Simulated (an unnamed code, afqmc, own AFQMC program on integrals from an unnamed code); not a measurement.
# BGeH2: results and run times by method

BGeH2 has 4 atoms, and is taken here as neutral and with spin multiplicity 2. A run at the CCSDTQ/cc-pVDZ level (51 basis functions) needed 49 s in the unnamed code, on one NVIDIA H100 GPU and 2 threads of an AMD EPYC 7R13 (Zen 3).

Neighbour distances: B–Ge 1.93 Å, Ge–H 1.54 Å. Single points, computed with the unnamed code.

| Method | Basis | Energy (hartree) | Correlation energy (hartree) | Wall time | Hardware | Notes |
| --- | --- | --- | --- | --- | --- | --- |
| PBE | cc-pVDZ (51 functions) | −2102.46927 | – | 15 s | 1 thread, AMD EPYC 7R13 (Zen 3) | unrestricted |
| r²SCAN | cc-pVDZ (51 functions) | −2102.80458 | – | 31 s | 1 thread, AMD EPYC 7R13 (Zen 3) | unrestricted |
| HF | cc-pVDZ (51 functions) | −2101.02089 | – | 3.6 s | 1 thread, AMD EPYC 7R13 (Zen 3) | unrestricted |
| B3LYP | cc-pVDZ (51 functions) | −2102.88242 | – | 9.5 s | 1 thread, AMD EPYC 7R13 (Zen 3) | unrestricted |
| PBE0 | cc-pVDZ (51 functions) | −2102.53094 | – | 7.5 s | 1 thread, AMD EPYC 7R13 (Zen 3) | unrestricted |
| ωB97M-V | cc-pVDZ (51 functions) | −2102.69477 | – | 8.5 s | 1 thread, AMD EPYC 7R13 (Zen 3) | unrestricted |
| B2PLYP | cc-pVDZ (51 functions) | −2102.37447 | – | 9.0 s | 1 thread, AMD EPYC 7R13 (Zen 3) | 15 frozen orbitals; unrestricted |
| RPA@PBE | cc-pVDZ (51 functions) | −2101.28596 | −0.31170 | 15 s | 1 thread, AMD EPYC 7R13 (Zen 3) | 15 frozen orbitals; unrestricted |
| CCSD(T) | cc-pVDZ (51 functions) | −2101.19340 | −0.19221 | 12 s | 1 thread, AMD EPYC 7R13 (Zen 3) | 15 frozen orbitals; restricted open-shell |
| CCSD(T) | def2-TZVPP (107 functions) | −2101.26211 | −0.22373 | 10 s | 1 × NVIDIA H100 + 2 threads, AMD EPYC 7R13 (Zen 3) | 15 frozen orbitals; restricted open-shell |
| CCSDT(Q) | cc-pVDZ (51 functions) | −2101.19563 | −0.19444 | 24 s | 1 thread, AMD EPYC 7R13 (Zen 3) | 15 frozen orbitals; restricted open-shell |
| CCSDTQ | cc-pVDZ (51 functions) | −2101.19568 | −0.19449 | 49 s | 1 × NVIDIA H100 + 2 threads, AMD EPYC 7R13 (Zen 3) | 15 frozen orbitals; restricted open-shell |

No ratio to PBE/cc-pVDZ is drawn for the higher levels, because of different hardware or settings or searches for a lower state. ⟨S²⟩ of the unrestricted determinant reaches 1.44, against 0.75 for a pure spin state. CCSDTQ/cc-pVDZ lies 2.28 millihartree below CCSD(T)/cc-pVDZ.

Another geometry was used too. Neighbour distances: B–Ge 1.89 Å, Ge–H 1.52 Å. The geometry need not be a minimum. Single points, computed with afqmc (an in-house AFQMC program). Settings: unrestricted; 9 correlated electrons; integrals made beforehand.

| Method | Basis | Energy (hartree) | Hardware | Notes |
| --- | --- | --- | --- | --- |
| AFQMC/HF | cc-pVDZ (51 functions) | −2101.19224 | 1 thread, Arm Neoverse V2 | phaseless, with the HF trial state; statistical error 1.07 millihartree |
| AFQMC/HF | cc-pVTZ (101 functions) | −2101.30254 | 1 × NVIDIA H100 + 2 threads, AMD EPYC 7R13 (Zen 3) | phaseless, with the HF trial state; statistical error 0.88 millihartree |

The geometry is the same as just above. Single points, run with the unnamed code. Settings: cc-pVTZ (101 functions).

| Method | Energy (hartree) | Wall time | Hardware | Notes |
| --- | --- | --- | --- | --- |
| PBE | −2102.54602 | 14 s | 1 thread, AMD EPYC 7R13 (Zen 3) | unrestricted |
| SC-NEVPT2(3,3) | −2101.26286 | 6.0 s | 1 × NVIDIA H100 + 2 threads, AMD EPYC 7R13 (Zen 3) | frozen core; restricted open-shell |

No ratio is drawn from the two times, since the runs differ in hardware and settings.

The CCSDTQ/cc-pVDZ run was launched with `dft run in.yaml --threads 2 --pin off --events-out ev --progress --plain --max-ram 16896MiB --backend cuda --devices 0, --max-vram 18GiB`.

Each time is the wall time of a single run on a shared host, where other jobs can slow it. Other jobs may have used the GPU too. The unnamed code was a development build of December 2026, and later builds may differ in speed. Unless noted, its times include a search for a lower state from other starts. The results hold for the settings shown, and need not be converged.
